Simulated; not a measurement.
The cost of calculations on Cs3RbHfNb3

The system is a crystal of composition Cs3RbHfNb3. A run at the r²SCAN level (8 atoms, 6×6×4 k mesh) took 3.3 min, on 1 thread of an Arm Neoverse N1. Every run below took under five minutes.

Cell: 8 atoms, space group P6mm, edges of 6.097, 6.097 and 10.575 Å, angles of 90°, 90° and 120°, 42.55 Å³ per atom. Single points with forces and stress, run with an electronic-structure code. Settings: no spin polarisation. Each run used 1 thread of an Arm Neoverse N1.

Method  Basis        k mesh  Gap (eV)  Pressure (GPa)  Largest force (eV/Å)  Wall time
PBE     PAW, 420 eV  6×6×2   none      0.0             0.020                 56 s
r²SCAN  PAW, 500 eV  6×6×4   none      −0.2            0.021                 3.3 min

No ratio is drawn from the two times, since the runs differ in settings.

The r²SCAN run was launched with:
    dft run input.yaml --threads 1 --pin off --max-ram 2560MiB --backend cpu --events-out ev --progress --plain --runs-dir out

Each time is the wall time of a single run on a host shared with other jobs, which makes it rough. The program was a development build of December 2026, and later builds may differ in speed. The results hold for the settings shown, and need not be converged.
